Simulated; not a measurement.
Timings for GaAlPH: PBE, CCSDT(Q) and more

GaAlPH has 4 atoms, and is taken here as neutral and with spin multiplicity 5, which need not be its ground state. A run at the CCSDT(Q)/cc-pVDZ level (68 basis functions) needed 1.8 min, on 1 thread of an Arm Neoverse V2. Every run below took under five minutes.

Neighbour distances: Ga–P 2.27 Å, Ga–Al 2.61 Å, Al–P 2.26 Å, Al–H 1.73 Å. Single points, computed with an electronic-structure code. Settings: cc-pVDZ (68 functions). Hardware for each run: 1 thread of an Arm Neoverse V2.

Method    Energy (hartree)  Correlation energy (hartree)  Wall time  Notes
PBE       −2508.48904       –                             15 s       unrestricted
B97M-V    −2508.55388       –                             49 s       unrestricted
r²SCAN    −2509.01146       –                             29 s       unrestricted
HF        −2506.35673       –                             6.0 s      unrestricted
B3LYP     −2509.15065       –                             9.0 s      unrestricted
PBE0      −2508.58076       –                             7.0 s      unrestricted
ωB97M-V   −2508.92041       –                             30 s       unrestricted
B2PLYP    −2508.39318       –                             8.0 s      24 frozen orbitals; unrestricted
MP2       −2506.55173       −0.20291                      9.0 s      19 frozen orbitals; restricted open-shell; also forces
RPA@PBE   −2506.68543       −0.37033                      23 s       24 frozen orbitals; unrestricted
CCSD(T)   −2506.58014       −0.23132                      37 s       24 frozen orbitals; restricted open-shell
CCSDT(Q)  −2506.58327       −0.23445                      1.8 min    24 frozen orbitals; restricted open-shell

No ratio to PBE is drawn for the higher levels, because of different settings or searches for a lower state. CCSDT(Q) lies 3.13 millihartree below CCSD(T). The T1 diagnostic reaches 0.096, so coupled cluster is less dependable here than usual.

The CCSDT(Q) run was launched with:
    dft run in.yaml --threads 1 --pin off --events-out ev --progress --plain --max-ram 2393MiB

Each time is the wall time of a single run on a host shared with other jobs, which makes it rough. The times of the program are those of a development build of December 2026. Unless noted, its times include a search for a lower state from other starts. The results hold for the settings shown, and need not be converged.
